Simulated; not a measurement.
# Timings for WH7OBr: PBE and CAM-B3LYP

WH7OBr has 10 atoms, and is taken here as neutral and with spin multiplicity 1. A geometry optimisation at the CAM-B3LYP-D4/def2-SVP level (113 basis functions) took 96 s, on 4 threads of an Arm Neoverse V2. Every run below took under five minutes.

Neighbour distances at the start: W–O 1.92 Å, W–H 1.66 to 1.70 Å, Br–H 1.49 Å, O–H 0.97 Å. No bond of normal length joins WH6O and HBr, which come within 2.21 Å. Geometry optimisation, run with an electronic-structure code. Settings: def2-SVP (113 functions); core potential. CAM-B3LYP-D4 took 96 s on 4 threads of an Arm Neoverse V2. Result: energy −2720.29429 hartree, dipole 2.66 D.

Neighbour distances at the start: W–O 1.87 Å, W–H 1.67 to 1.72 Å, Br–H 1.52 Å, O–H 0.98 Å. No bond of normal length joins WH6O and HBr, which come within 1.67 Å. Geometry optimisation, run with an electronic-structure code. Settings: def2-SVP (113 functions); core potential. PBE-D4 took 20 s on 2 threads of an Arm Neoverse V2. Result: energy −2719.82448 hartree, dipole 1.59 D.

The CAM-B3LYP-D4 run was launched with `dft run input.yaml --threads 4 --pin off --max-ram 5120MiB --backend cpu --events-out ev --progress --plain --runs-dir out`.

Each time is the wall time of a single run on a shared host, where other jobs can slow it. The times of the program are those of a development build of December 2026. Unless noted, its times include a search for a lower state from other starts. The results hold for the settings shown, and need not be converged.
